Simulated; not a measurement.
# The cost of calculations on C2H9AsSi

C2H9AsSi (SMILES C[SiH2]C[AsH2]) has 13 atoms, and is taken here as neutral and with spin multiplicity 1. A run at the CCSD(T)/def2-TZVPP level (278 basis functions) needed 4.0 min, on 4 threads of an Arm Neoverse V2.

Neighbour distances include: C–As 1.98 Å, Si–C 1.87 Å, As–H 1.52 Å, Si–H 1.49 Å. Single points, computed with an electronic-structure code. Each run used 4 threads of an Arm Neoverse V2.

| Method | Basis | Energy (hartree) | Correlation energy (hartree) | HOMO–LUMO gap (eV) | Dipole (D) | Wall time | Notes |
| --- | --- | --- | --- | --- | --- | --- | --- |
| PBE-D4 | def2-TZVPP (278 functions) | −2606.43538 | – | 5.62 | 0.59 | 2.6 s | also forces |
| r²SCAN-D4 | def2-TZVPP (278 functions) | −2606.95304 | – | 6.22 | 0.61 | 5.0 s | also forces |
| B3LYP-D4 | def2-TZVPP (278 functions) | −2607.12994 | – | 7.10 | 0.59 | 5.5 s | also forces |
| PBE0-D4 | def2-TZVPP (278 functions) | −2606.54983 | – | 7.53 | – | 3.4 s |  |
| ωB97X-V | def2-TZVPP (278 functions) | −2606.76643 | – | 11.76 | – | 9.0 s |  |
| B2PLYP | def2-TZVPP (278 functions) | −2606.46077 | – | – | – | 6.0 s | 16 frozen orbitals |
| MP2 | def2-QZVPP (543 functions) | −2605.28819 | −1.07700 | – | – | 28 s | 16 frozen orbitals |
| CCSD(T) | def2-TZVPP (278 functions) | −2605.00007 | −0.84713 | – | – | 4.0 min | 16 frozen orbitals |

At the same numerical settings on the same kind of machine, r²SCAN-D4/def2-TZVPP took about 1.9 times as long as PBE-D4/def2-TZVPP, and B3LYP-D4/def2-TZVPP about 2.1 times. No ratio to PBE-D4/def2-TZVPP is drawn for the other higher levels, since the runs differ in settings.

The CCSD(T)/def2-TZVPP run was launched with `dft run in.yaml --threads 4 --pin off --events-out ev --progress --plain --max-ram 10444MiB`.

Each time is the wall time of a single run on a shared host, where other jobs can slow it. The times of the program are those of a development build of December 2026. Unless noted, its times include a search for a lower state from other starts. Results belong to these settings; their convergence is not shown here.
